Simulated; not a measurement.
# How long does CCSD(T) take for C2H6AlBClN?

C2H6AlBClN has 12 atoms, and is taken here as neutral and with spin multiplicity 1. A run at the CCSD(T)/def2-TZVPP level (292 basis functions) finished in 3.8 min, on 4 threads of an Arm Neoverse V2.

Neighbour distances include: Al–Cl 2.61 Å, B–Cl 1.82 Å, Al–C 2.01 Å, C–N 1.28 Å. Single points, computed with an electronic-structure code. Each run used 4 threads of an Arm Neoverse V2.

| Method | Basis | Energy (hartree) | Correlation energy (hartree) | HOMO–LUMO gap (eV) | Dipole (D) | Wall time | Notes |
| --- | --- | --- | --- | --- | --- | --- | --- |
| PBE-D4 | def2-TZVPP (292 functions) | −861.61077 | – | 1.60 | 1.42 | 3.0 s | also forces |
| r²SCAN-D4 | def2-TZVPP (292 functions) | −861.99131 | – | 2.00 | 1.43 | 6.0 s | also forces |
| B3LYP-D4 | def2-TZVPP (292 functions) | −862.20810 | – | 3.51 | 1.31 | 6.0 s | also forces |
| PBE0-D4 | def2-TZVPP (292 functions) | −861.68723 | – | 3.88 | – | 3.8 s |  |
| ωB97X-V | def2-TZVPP (292 functions) | −861.99011 | – | 8.50 | – | 9.5 s |  |
| B2PLYP | def2-TZVPP (292 functions) | −861.75369 | – | – | – | 8.0 s | 14 frozen orbitals |
| MP2 | def2-QZVPP (548 functions) | −860.86159 | −0.96430 | – | – | 30 s | 14 frozen orbitals |
| CCSD(T) | def2-TZVPP (292 functions) | −860.86817 | −0.99762 | – | – | 3.8 min | 14 frozen orbitals |

On like hardware and at like settings, r²SCAN-D4/def2-TZVPP took about 2.0 times as long as PBE-D4/def2-TZVPP, and B3LYP-D4/def2-TZVPP about 2.0 times. No ratio to PBE-D4/def2-TZVPP is drawn for the other higher levels, since the runs differ in settings.

The CCSD(T)/def2-TZVPP run was launched with `dft run in.yaml --threads 4 --pin off --events-out ev --progress --plain --max-ram 10444MiB`.

Each time is the wall time of a single run on a host shared with other jobs, which makes it rough. The program was a development build of December 2026, and later builds may differ in speed. Unless noted, its times include a search for a lower state from other starts. The results hold for the settings shown, and need not be converged.
